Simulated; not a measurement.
Timings for RhB: PBE and r²SCAN

The system is a crystal of composition RhB. A relaxation of cell and atoms at the r²SCAN level (6 atoms, 6×6×6 k mesh) needed 60 s, on 1 thread of an Arm Neoverse V2. Every run below took under five minutes.

Starting cell: 6 atoms, space group P6/mmm, edges of 4.395, 4.395 and 3.546 Å, angles of 90°, 90° and 120°, 9.89 Å³ per atom. Relaxations of cell and atoms, run with an electronic-structure code. Settings: a 6×6×6 k mesh; no spin polarisation.

Method  Basis        Relaxed volume (Å³/atom)  Gap (eV)  Wall time  Hardware
PBE     PAW, 420 eV  10.60                     none      24 s       1 thread, Arm Neoverse V1
r²SCAN  PAW, 500 eV  10.44                     none      60 s       1 thread, Arm Neoverse V2

No ratio is drawn from the two times, since the runs differ in hardware and settings.

The r²SCAN run was launched with:
    dft run input.yaml --threads 1 --pin off --max-ram 3072MiB --backend cpu --events-out ev --progress --plain --runs-dir out

Each time is the wall time of a single run on a shared host, where other jobs can slow it. The program was a development build of December 2026, and later builds may differ in speed. Results belong to these settings; their convergence is not shown here.
